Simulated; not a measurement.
What r²SCAN and CCSD(T) cost for SiPH2O

SiPH2O (SMILES O=[Si]P) has 5 atoms, and is taken here as neutral and with spin multiplicity 2. A run at the CCSD(T)/def2-TZVP level (117 basis functions) needed 21 s, on 2 threads of an Intel Xeon at 2.7 GHz. Every run below took under a minute.

Neighbour distances: Si–P 2.29 Å, Si–O 1.51 Å, P–H 1.39 Å. Single points, computed with an electronic-structure code. Settings: unrestricted. Each one ran with 2 threads of an Intel Xeon at 2.7 GHz.

Method     Basis                    Energy (hartree)  Wall time  Notes
r²SCAN-D4  def2-SVP (60 functions)  −706.88960        1.5 s      no search from other starts
HF         STO-3G (25 functions)    −697.44599        0.49 s

No ratio is drawn from the two times, since the runs differ in settings.

Another geometry was used too. Neighbour distances: Si–P 2.38 Å, Si–O 1.54 Å, P–H 1.42 Å. Single point, run with an electronic-structure code. Settings: def2-TZVP (117 functions); unrestricted. CCSD(T) (11 frozen orbitals) took 21 s on 2 threads of an Intel Xeon at 2.7 GHz. Result: energy −706.25362 hartree, correlation energy −0.53106 hartree.

The CCSD(T)/def2-TZVP run was launched with:
    dft run input.yaml --threads 2 --pin off --max-ram 4350MiB --events-out events.jsonl --progress --plain --runs-dir runs

Each time is the wall time of a single run on a shared host, where other jobs can slow it. The times of the program are those of a development build of December 2026. Unless noted, its times include a search for a lower state from other starts. Results belong to these settings; their convergence is not shown here.
